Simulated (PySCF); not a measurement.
# C5H5O3S: results and run times by method

C5H5O3S (SMILES O=S(=O)([O-])C1=CC=CC1) has 14 atoms, and is taken here with a charge of −1 and with spin multiplicity 1. An NMR calculation at the B97-2/pcSseg-1 level (185 basis functions) took 24 s in PySCF, on 1 thread of an Arm Neoverse V1. Every run below took under a minute.

Neighbour distances: S–O 1.46 Å, C–S 1.80 Å, C–C 1.34 to 1.49 Å, C–H 1.07 to 1.09 Å. NMR calculations, computed with PySCF 2.14.0 (with in-house routines). Settings: density fitting. Each run used 1 thread of an Arm Neoverse V1.
- KT2 (6-31G, 95 functions; continuum solvent, dimethylsulfoxide; also field gradients and a triplet excitation): 13 s; mean C shielding 90.7 ppm, mean H shielding 27.77 ppm, HOMO–LUMO gap 3.84 eV
- B97-2 (pcSseg-1, 185 functions): 24 s; mean C shielding 64.5 ppm, mean H shielding 26.85 ppm, HOMO–LUMO gap 4.63 eV

No ratio is drawn from the two times, since the runs differ in settings.

Each time is the wall time of a single run on a host shared with other jobs, which makes it rough. Results belong to these settings; their convergence is not shown here.
